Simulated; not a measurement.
How long does CCSD(T) take for C3H8GaNSi?

C3H8GaNSi (SMILES [CH3][GaH][CH]([SiH3])C#N) has 14 atoms, and is taken here as neutral and with spin multiplicity 1. A run at the CCSD(T)/def2-SVP level (146 basis functions) finished in 2.1 min, on 2 threads of an AMD EPYC (Zen 3).

Neighbour distances include: Ga–C 1.97 to 2.03 Å, Si–C 1.91 Å, C–N 1.16 Å, C–C 1.44 Å. Single points, computed with an electronic-structure code. Hardware for each run: 2 threads of an AMD EPYC (Zen 3).

Method   Basis                       Energy (hartree)  Correlation energy (hartree)  Wall time  Notes
MP2      def2-TZVPP (326 functions)  −2386.00328       −1.04427                      60 s       18 frozen orbitals
CCSD(T)  def2-SVP (146 functions)    −2385.37193       −0.95898                      2.1 min    18 frozen orbitals

No cost ratio is given, since the runs differ in settings.

The CCSD(T)/def2-SVP run was launched with:
    dft run input.yaml --threads 2 --pin off --max-ram 5220MiB --events-out events.jsonl --progress --plain --runs-dir runs

Each time is the wall time of a single run on a shared host, where other jobs can slow it. The program was a development build of December 2026, and later builds may differ in speed. Unless noted, its times include a search for a lower state from other starts. Results belong to these settings; their convergence is not shown here.
